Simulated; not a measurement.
# The cost of calculations on C3H9GeNO

C3H9GeNO (SMILES CC(=O)[N](C)[GeH3]) has 15 atoms, and is taken here as neutral and with spin multiplicity 1. A run at the CCSD(T)/def2-SVP level (147 basis functions) needed 39 s, on 4 threads of an Arm Neoverse V1. Every run below took under a minute.

Neighbour distances include: Ge–N 1.89 Å, C–O 1.23 Å, C–N 1.37 to 1.45 Å, C–C 1.52 Å. Single points, run with an electronic-structure code. Each one ran with 4 threads of an Arm Neoverse V1.

| Method | Basis | Energy (hartree) | Correlation energy (hartree) | Wall time | Notes |
| --- | --- | --- | --- | --- | --- |
| MP2 | def2-TZVPP (329 functions) | −2324.84817 | −1.21038 | 9.0 s | 14 frozen orbitals |
| CCSD(T) | def2-SVP (147 functions) | −2324.17487 | −1.08363 | 39 s | 14 frozen orbitals |

No ratio is drawn from the two times, since the runs differ in settings.

Another geometry was used too. Neighbour distances include: Ge–N 1.84 Å, C–O 1.21 Å, C–N 1.36 to 1.46 Å, C–C 1.51 Å. Single point, computed with an electronic-structure code. Settings: def2-SVP (147 functions); no search from other starts. r²SCAN-D4 took 2.3 s on 4 threads of an Arm Neoverse V1. Result: energy −2326.13391 hartree.

The CCSD(T)/def2-SVP run was launched with `dft run input.yaml --threads 4 --pin off --max-ram 7830MiB --events-out events.jsonl --progress --plain --runs-dir runs`.

Times are wall-clock times, each measured once on a shared host, where other jobs can slow it. The program was a development build of December 2026, and later builds may differ in speed. Unless noted, its times include a search for a lower state from other starts. Results belong to these settings; their convergence is not shown here.
